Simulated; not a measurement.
What PBE and PBE0 cost for AuAg2

AuAg2 has 3 atoms, and is taken here with a charge of +1 and with spin multiplicity 3, which need not be its ground state. A run at the PBE0-D4/def2-TZVP level (120 basis functions) finished in 4.9 s, on 4 threads of an Arm Neoverse V1.

Neighbour distances: Au–Ag 2.69 Å, Ag–Ag 2.60 Å. Single points, computed with an electronic-structure code. Settings: def2-TZVP (120 functions); unrestricted; no search from other starts; core potential. Each run used 4 threads of an Arm Neoverse V1.

Method     Energy (hartree)  Wall time  Notes
PBE-D4     −429.49871        5.5 s      started from an earlier run
r²SCAN-D4  −429.58673        6.5 s      started from an earlier run
PBE0-D4    −429.41545        4.9 s

No ratio to PBE-D4 is drawn for r²SCAN-D4 or PBE0-D4, because of different settings or a start from an earlier run.

The PBE0-D4 run was launched with:
    dft run in.yaml --threads 4 --pin off --events-out ev --progress --plain --max-ram 3916MiB

Times are wall-clock times, each measured once on a host shared with other jobs, which makes it rough. The program was a development build of December 2026, and later builds may differ in speed. The results hold for the settings shown, and need not be converged.
